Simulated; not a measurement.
# How long does r²SCAN take for NH3?

The system is a crystal of composition NH3. A relaxation of cell and atoms at the r²SCAN level (16 atoms, 4×4×4 k mesh) took 51 s, on 1 thread of an Arm Neoverse V1.

Starting cell: 16 atoms, space group P2_13, edges of 5.022 Å, angles of 90°, 7.91 Å³ per atom. Relaxations of cell and atoms, run with an electronic-structure code. Settings: a 4×4×4 k mesh; no spin polarisation. Each one ran with 1 thread of an Arm Neoverse V1.

| Method | Basis | Relaxed volume (Å³/atom) | Gap (eV) | Wall time |
| --- | --- | --- | --- | --- |
| PBE | PAW, 420 eV | 8.78 | 4.26 | 45 s |
| r²SCAN | PAW, 500 eV | 7.84 | 4.97 | 51 s |

No cost ratio is given, since the runs differ in settings.

The r²SCAN run was launched with `dft run input.yaml --threads 1 --pin off --max-ram 2560MiB --backend cpu --events-out ev --progress --plain --runs-dir out`.

Times are wall-clock times, each measured once on a shared host, where other jobs can slow it. The times of the program are those of a development build of December 2026. Gaps are read on the k mesh, which can miss the band edges. The results hold for the settings shown, and need not be converged.
